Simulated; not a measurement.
CH6AlNO2Si: results and run times by method

CH6AlNO2Si (SMILES O[Si]1([O][AlH2])CN1) has 12 atoms, and is taken here as neutral and with spin multiplicity 1. A run at the CCSD(T)/def2-TZVPP level (292 basis functions) needed 3.3 min, on 4 threads of an Intel Xeon Platinum 8175M (Skylake). Every run below took under five minutes.

Neighbour distances include: Si–O 1.61 to 1.63 Å, Si–N 1.68 Å, Al–O 1.70 Å, Si–C 1.81 Å. Single points, computed with an electronic-structure code. Each one ran with 4 threads of an Intel Xeon Platinum 8175M (Skylake).

Method     Basis                       Energy (hartree)  Correlation energy (hartree)  HOMO–LUMO gap (eV)  Dipole (D)  Wall time  Notes
PBE-D4     def2-TZVPP (292 functions)  −778.52139        –                             3.31                1.10        3.5 s      also forces
r²SCAN-D4  def2-TZVPP (292 functions)  −778.90797        –                             3.91                1.17        6.0 s      also forces
B3LYP-D4   def2-TZVPP (292 functions)  −779.14687        –                             4.96                1.20        7.0 s      also forces
PBE0-D4    def2-TZVPP (292 functions)  −778.58034        –                             5.42                –           4.4 s
ωB97X-V    def2-TZVPP (292 functions)  −778.91954        –                             9.73                –           10 s
B2PLYP     def2-TZVPP (292 functions)  −778.67691        –                             –                   –           7.5 s      14 frozen orbitals
MP2        def2-QZVPP (548 functions)  −777.79150        −1.11829                      –                   –           31 s       14 frozen orbitals
CCSD(T)    def2-TZVPP (292 functions)  −777.75731        −1.11337                      –                   –           3.3 min    14 frozen orbitals

With matching settings and hardware, r²SCAN-D4/def2-TZVPP took about 1.7 times as long as PBE-D4/def2-TZVPP, and B3LYP-D4/def2-TZVPP about 2.0 times. No ratio to PBE-D4/def2-TZVPP is drawn for the other higher levels, since the runs differ in settings.

The CCSD(T)/def2-TZVPP run was launched with:
    dft run in.yaml --threads 4 --pin off --events-out ev --progress --plain --max-ram 10444MiB

Times are wall-clock times, each measured once on a host shared with other jobs, which makes it rough. The times of the program are those of a development build of December 2026. Unless noted, its times include a search for a lower state from other starts. Results belong to these settings; their convergence is not shown here.
